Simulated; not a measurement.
# Timings for NaH2: PBE, PBE0 and more

NaH2 has 3 atoms, and is taken here with a charge of −1 and with spin multiplicity 3, which need not be its ground state. A run at the PBE0-D4/def2-TZVPD level (53 basis functions) finished in 1.4 s, on 4 threads of an Arm Neoverse V1. Every run below took under ten seconds.

Neighbour distances: H–H 0.75 Å. No bond of normal length joins Na and H2, which come within 3.95 Å. Single points, computed with an electronic-structure code. Settings: def2-TZVPD (53 functions); unrestricted; no search from other starts. Hardware for each run: 4 threads of an Arm Neoverse V1.
- PBE-D4 (started from an earlier run): 0.70 s; energy −163.32509 hartree
- r²SCAN-D4 (started from an earlier run): 6.0 s; energy −163.40992 hartree
- PBE0-D4: 1.4 s; energy −163.34124 hartree

No ratio to PBE-D4 is drawn for r²SCAN-D4 or PBE0-D4, because of different settings or a start from an earlier run. The highest filled level lies above zero in at least one run, where the extra charge is then held only by the finite basis.

The PBE0-D4 run was launched with `dft run in.yaml --threads 4 --pin off --events-out ev --progress --plain --max-ram 3916MiB`.

Each time is the wall time of a single run on a host shared with other jobs, which makes it rough. The times of the program are those of a development build of December 2026. The results hold for the settings shown, and need not be converged.
